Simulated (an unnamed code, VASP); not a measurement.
# The cost of calculations on LiLuF4

The system is a crystal of composition LiLuF4. A relaxation of cell and atoms at the r²SCAN+rVV10 level (6 atoms, 6×6×6 k mesh) finished in 94 s in the unnamed code, on 2 threads of an Arm Neoverse V2.

Starting cell: 6 atoms, space group I-4, edges of 4.463 Å, angles of 109°, 109° and 110.3°, 11.40 Å³ per atom. Relaxation of cell and atoms, computed with the unnamed code. Settings: plane waves to 500 eV with PAW; a 6×6×6 k mesh; no spin polarisation. r²SCAN+rVV10 took 94 s on 2 threads of an Arm Neoverse V2. Result: relaxed volume 11.17 Å³/atom, gap 7.27 eV.

The cell is the same as at the start above. Single point with forces, stress and fields on a grid, run with VASP 6.6.1. Settings: plane waves to 750 eV with PAW (F, Li_sv, Lu); a 6×6×6 k mesh; no spin polarisation; PBEsol. Result: gap 6.56 eV, pressure 0.4 GPa, largest force 0.044 eV/Å.

The r²SCAN+rVV10 run was launched with `dft run input.yaml --threads 2 --pin off --max-ram 2211MiB --backend cpu --events-out ev --progress --plain --runs-dir out`.

Each time is the wall time of a single run on a host shared with other jobs, which makes it rough. The times of the unnamed code are those of a development build of December 2026. Gaps are read on the k mesh, which can miss the band edges. The results hold for the settings shown, and need not be converged.
